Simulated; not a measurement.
# The cost of calculations on Mg9Cd7Te16

The system is an interface cell of composition Mg9Cd7Te16. A run at the HSE06 level (32 atoms, 4×4×1 k mesh) finished in 3.8 min, on one NVIDIA H100 GPU and 4 threads of an AMD EPYC 7R13 (Zen 3). Every run below took under five minutes.

Cell: 32 atoms, edges of 4.589, 4.589 and 51.342 Å, angles of 90°. Single point with forces, populations and analysis of states, run with an electronic-structure code. Settings: plane waves to 420 eV with PAW; a 4×4×1 k mesh; no spin polarisation. HSE06 took 3.8 min on one NVIDIA H100 GPU and 4 threads of an AMD EPYC 7R13 (Zen 3). Result: gap 1.96 eV, largest force 0.130 eV/Å.

Another structure of this composition, at the start: 32 atoms, edges of 4.589, 4.589 and 51.517 Å, angles of 90°. Relaxation of the atoms and part of the cell, run with an electronic-structure code. Further output: populations. Settings: plane waves to 420 eV with PAW; a 6×6×1 k mesh; no spin polarisation. PBEsol took 35 s on one NVIDIA H100 GPU and 4 threads of an AMD EPYC 7R13 (Zen 3). Result: gap 1.02 eV.

The HSE06 run was launched with `dft run in.yaml --threads 4 --pin off --max-ram 61750MiB --runs-dir r --events-out ev --progress --plain --backend cuda --devices 0, --max-vram 37GiB`.

Times are wall-clock times, each measured once on a shared host, where other jobs can slow it. Other jobs may have used the GPU too. The program was a development build of December 2026, and later builds may differ in speed. Gaps lie between the cell's highest filled and lowest empty level on the k mesh. The results hold for the settings shown, and need not be converged.
